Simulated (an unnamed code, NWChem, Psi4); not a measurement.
# Timings for SeF2: PBE, CCSD(T) and more

SeF2 (SMILES F[Se]F) has 3 atoms, and is taken here as neutral and with spin multiplicity 1.

Neighbour distances: Se–F 1.79 Å. Single points, run with the unnamed code. Settings: STO-3G (28 functions). Each one ran with 1 thread of an Arm Neoverse V1.

| Method | Energy (hartree) | Correlation energy (hartree) | Wall time | Notes |
| --- | --- | --- | --- | --- |
| PBE | −2570.97350 | – | 1.2 s |  |
| SVWN5 | −2566.65225 | – | 0.78 s |  |
| r²SCAN | −2571.61890 | – | 2.9 s |  |
| HF | −2569.54558 | – | 0.18 s |  |
| B3LYP | −2571.55232 | – | 1.2 s |  |
| HSE06 | −2571.20239 | – | 1.4 s |  |
| ωB97M-V | −2571.68743 | – | 16 s |  |
| B2PLYP | −2571.04415 | – | 1.8 s | 11 frozen orbitals |
| MP2 | −2569.60711 | −0.06154 | 0.22 s | 11 frozen orbitals |
| RPA@PBE | −2569.68261 | −0.17878 | 1.8 s | 11 frozen orbitals |
| CCSD(T) | −2569.63633 | −0.09075 | 0.34 s | 11 frozen orbitals |
| CCSDT | −2569.63727 | −0.09169 | 0.58 s | 11 frozen orbitals |
| CCSDT(Q) | −2569.63740 | −0.09182 | 0.68 s | 11 frozen orbitals |
| CCSDTQ | −2569.63741 | −0.09183 | 29 s | 11 frozen orbitals |
| full CI | −2569.63741 | – | 0.48 s | 11 frozen orbitals |

With matching settings and hardware, ωB97M-V took about 13 times as long as PBE, B2PLYP about 1.5 times and RPA@PBE about 1.5 times. No ratio to PBE is drawn for some of the others, because of different settings or a very short run. CCSDTQ lies 1.08 millihartree below CCSD(T).

The geometry is the same as above. Single points, computed with NWChem 7.3.0. Hardware for each run: 1 thread of an Intel Xeon 6975P-C (Granite Rapids).

| Method | Basis | Energy (hartree) | HOMO–LUMO gap (eV) | Dipole (D) | Notes |
| --- | --- | --- | --- | --- | --- |
| BLYP | STO-3G (28 functions) | −2571.41000 | 3.08 | 0.15 | also forces |
| TPSS | STO-3G (28 functions) | −2571.55312 | 3.32 | 0.11 | also forces |
| HF | STO-3G (28 functions) | −2569.54558 | 14.83 | 0.44 | also forces |
| B3LYP | 6-31G* (60 functions) | −2600.90997 | 4.03 | 2.26 | also forces |
| B2PLYP | 6-31G (45 functions) | −2600.19135 | – | – | 11 frozen orbitals |

The geometry is the same as above. Single points, run with Psi4 1.11.

| Method | Basis | Energy (hartree) | Correlation energy (hartree) | HOMO–LUMO gap (eV) | Dipole (D) | Hardware | Notes |
| --- | --- | --- | --- | --- | --- | --- | --- |
| BLYP | STO-3G (28 functions) | −2571.40999 | – | 3.08 | 0.15 | 1 thread, Intel Xeon Platinum 8259CL (Cascade Lake) |  |
| MN12-L | aug-pcseg-0 (52 functions) | −2596.60470 | – | 2.80 | 2.88 | 1 thread, Intel Xeon Platinum 8375C (Ice Lake) | density fitting |
| HF | STO-3G (28 functions) | −2569.54558 | – | 14.83 | 0.44 | 1 thread, Intel Xeon Platinum 8375C (Ice Lake) | also forces |
| PBE0 | def2-SVP (60 functions) | −2600.25648 | – | 4.59 | 2.49 | 1 thread, Intel Xeon 6975P-C (Granite Rapids) | also forces |
| CCSD(T) | def2-SVP (60 functions) | −2598.81445 | −0.62783 | – | – | 1 thread, Intel Xeon Platinum 8375C (Ice Lake) | 11 frozen orbitals |

No ratio to BLYP/STO-3G is drawn for MN12-L/aug-pcseg-0, PBE0/def2-SVP or CCSD(T)/def2-SVP, since the runs differ in hardware and settings.

The starting geometry is the same as above. Geometry optimisations, computed with the unnamed code. Settings: def2-TZVP (110 functions).

| Method | Energy (hartree) | HOMO–LUMO gap (eV) | Dipole (D) | Wall time | Hardware | Notes |
| --- | --- | --- | --- | --- | --- | --- |
| r²SCAN-D4 | −2601.19880 | 2.87 | 1.84 | 3.3 s | 4 threads, Arm Neoverse V2 | no search from other starts |
| PBE0-D4 | −2600.81866 | – | 1.94 | 13 s | 1 thread, Arm Neoverse V2 |  |

No ratio is drawn from the two times, since the runs differ in hardware and settings.

The CCSD(T)/def2-SVP run was launched with `psi4 -i input.inp -o input.out -n 1`.

Times are wall-clock times, each measured once on a host shared with other jobs, which makes it rough. The times of the unnamed code are those of a development build of December 2026. Unless noted, its times include a search for a lower state from other starts. The results hold for the settings shown, and need not be converged.
